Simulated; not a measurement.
# What PBEsol and HSE06 cost for Y5Sc3O12

The system is a periodic cell of composition Y5Sc3O12. A run at the HSE06 level (80 atoms, 1×1×1 shifted k mesh) took 42 s, on one NVIDIA H100 GPU and 4 threads of an AMD EPYC 7R13 (Zen 3). Every run below took under a minute.

Cell: 80 atoms, space group P1, edges of 10.265 Å, angles of 90°, 13.52 Å³ per atom. Single point with forces, populations and analysis of states, run with an electronic-structure code. Settings: plane waves to 420 eV with PAW; a 1×1×1 shifted k mesh; no spin polarisation; symmetry off. HSE06 took 42 s on one NVIDIA H100 GPU and 4 threads of an AMD EPYC 7R13 (Zen 3). Result: gap 6.08 eV, largest force 0.062 eV/Å.

A busy host probably lengthened the run of HSE06.

Starting cell: 80 atoms, space group P1, edges of 10.257 Å, angles of 90°, 13.49 Å³ per atom. Relaxation of the atoms and part of the cell, computed with an electronic-structure code. Further output: populations. Settings: plane waves to 420 eV with PAW; a 1×1×1 shifted k mesh; no spin polarisation; symmetry off. PBEsol took 10 s on one NVIDIA H100 GPU and 4 threads of an AMD EPYC 7R13 (Zen 3). Result: relaxed volume 13.52 Å³/atom, gap 4.37 eV.

A busy host probably lengthened the run of PBEsol.

The HSE06 run was launched with `dft run in.yaml --threads 4 --pin off --max-ram 42750MiB --runs-dir r --events-out ev --progress --plain --backend cuda --devices 0, --max-vram 37GiB`.

Each time is the wall time of a single run on a shared host, where other jobs can slow it. Other jobs may have used the GPU too. The times of the program are those of a development build of December 2026. Gaps are read on the k mesh, which can miss the band edges. Results belong to these settings; their convergence is not shown here.
